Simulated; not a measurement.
# What HF and r²SCAN cost for CHClLiSi

CHClLiSi has 5 atoms, and is taken here with a charge of +1 and with spin multiplicity 1. A run at the r²SCAN-D4/def2-SVP level (64 basis functions) needed 1.0 s, on 2 threads of an Arm Neoverse V2. Every run below took under ten seconds.

Neighbour distances include: C–Cl 1.77 Å, Si–C 1.78 Å, Li–Cl 2.20 Å, Li–Si 2.75 Å. Single points, run with an electronic-structure code. Hardware for each run: 2 threads of an Arm Neoverse V2.
- r²SCAN-D4 (def2-SVP, 64 functions; no search from other starts): 1.0 s; energy −795.26641 hartree
- HF (STO-3G, 29 functions): 0.08 s; energy −785.30591 hartree

No ratio is drawn from the two times, since the runs differ in settings.

The r²SCAN-D4/def2-SVP run was launched with `dft run input.yaml --threads 2 --pin off --max-ram 4350MiB --events-out events.jsonl --progress --plain --runs-dir runs`.

Times are wall-clock times, each measured once on a host shared with other jobs, which makes it rough. The program was a development build of December 2026, and later builds may differ in speed. Unless noted, its times include a search for a lower state from other starts. The results hold for the settings shown, and need not be converged.
